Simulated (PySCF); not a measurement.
# The cost of calculations on PmF4

PmF4 has 5 atoms, and is taken here with a charge of −1 and with spin multiplicity 1. A run at the CAM-B3LYP level (89 basis functions) needed 4.0 s in PySCF, on 2 threads of an Arm Neoverse V2, building on an earlier run.

Neighbour distances: Pm–F 2.13 Å. Single points with forces, computed with PySCF 2.14.0. Settings: Pm lcecp-1-SVP with ECP50, F def2-SVP (89 functions); density fitting; 4 f electrons in the core, outside the multiplicity; started from an earlier run. Each one ran with 2 threads of an Arm Neoverse V2.

| Method | Energy (hartree) | HOMO–LUMO gap (eV) | Wall time |
| --- | --- | --- | --- |
| revPBE | −433.47555 | 5.84 | 3.0 s |
| CAM-B3LYP | −433.45271 | 10.39 | 4.0 s |

No cost ratio is given, because of a start from an earlier run.

The CAM-B3LYP run was launched with `OMP_NUM_THREADS=2 python run.py`.

Each time is the wall time of a single run on a shared host, where other jobs can slow it. Results belong to these settings; their convergence is not shown here.
